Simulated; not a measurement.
Bi at 3 levels of theory: results, times and hardware

The system is a periodic cell of composition Bi. A run at the r²SCAN level (1 atom, 18×18×16 k mesh) took 17 s, on 4 threads of an Arm Neoverse V1. Every run below took under a minute.

Cell: 1 atom, edges of 3.272, 3.272 and 3.283 Å, angles of 90°, 35.14 Å³ per atom. Single points with forces, stress, bands on a path, DOS, Bader charges, populations and fields on a grid, computed with an electronic-structure code. Settings: an 18×18×16 k mesh; no spin polarisation. Each run used 4 threads of an Arm Neoverse V1.

Method  Basis        Gap (eV)  Pressure (GPa)  Wall time
LDA     PAW, 420 eV  none      −3.5            9.7 s
PBE     PAW, 420 eV  none      0.0             9.3 s
r²SCAN  PAW, 500 eV  none      −1.0            17 s

No ratio to PBE is drawn for r²SCAN, since the runs differ in settings.

The r²SCAN run was launched with:
    dft run input.yaml --threads 4 --pin off --max-ram 8192MiB --backend cpu --events-out ev --progress --plain --runs-dir out

Times are wall-clock times, each measured once on a host shared with other jobs, which makes it rough. The program was a development build of December 2026, and later builds may differ in speed. The results hold for the settings shown, and need not be converged.
